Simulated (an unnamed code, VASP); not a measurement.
# How long does r²SCAN take for CsHgI3?

The system is a periodic cell of composition CsHgI3. A relaxation of cell and atoms at the r²SCAN+rVV10 level (10 atoms, 4×4×4 k mesh) finished in 2.6 min in the unnamed code, on 4 threads of an Arm Neoverse V1.

Starting cell: 10 atoms, edges of 8.349 Å, angles of 60.2°, 41.36 Å³ per atom. Relaxation of cell and atoms, computed with the unnamed code. Settings: plane waves to 500 eV with PAW; a 4×4×4 k mesh; no spin polarisation. r²SCAN+rVV10 took 2.6 min on 4 threads of an Arm Neoverse V1. Result: relaxed volume 42.01 Å³/atom, no gap.

The cell is the same as at the start above. Single point with forces and stress, computed with VASP 6.6.1. Settings: plane waves to 500 eV with PAW (Cs_sv, Hg, I); a 4×4×4 k mesh; no spin polarisation; PBEsol. Result: no gap, pressure 0.1 GPa.

The r²SCAN+rVV10 run was launched with `dft run input.yaml --threads 4 --pin off --max-ram 4608MiB --backend cpu --events-out ev --progress --plain --runs-dir out`.

Each time is the wall time of a single run on a host shared with other jobs, which makes it rough. The times of the unnamed code are those of a development build of December 2026. Results belong to these settings; their convergence is not shown here.
